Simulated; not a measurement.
# CBLi at 2 levels of theory: results, times and hardware

CBLi (SMILES [Li][C]#B) has 3 atoms, and is taken here as neutral and with spin multiplicity 1. A run at the r²SCAN-D4/def2-SVP level (37 basis functions) finished in 0.68 s, on 1 thread of an Intel Xeon Platinum 8488C (Sapphire Rapids).

Neighbour distances: B–C 1.31 Å, Li–C 1.83 Å. Single points, computed with an electronic-structure code. Each one ran with 1 thread of an Intel Xeon Platinum 8488C (Sapphire Rapids).

| Method | Basis | Energy (hartree) | Wall time | Notes |
| --- | --- | --- | --- | --- |
| r²SCAN-D4 | def2-SVP (37 functions) | −70.11249 | 0.68 s | no search from other starts |
| HF | STO-3G (15 functions) | −68.77317 | 0.10 s |  |

No ratio is drawn from the two times, since the runs differ in settings.

The r²SCAN-D4/def2-SVP run was launched with `dft run input.yaml --threads 1 --pin off --max-ram 2610MiB --events-out events.jsonl --progress --plain --runs-dir runs`.

Each time is the wall time of a single run on a host shared with other jobs, which makes it rough. The program was a development build of December 2026, and later builds may differ in speed. Unless noted, its times include a search for a lower state from other starts. Results belong to these settings; their convergence is not shown here.
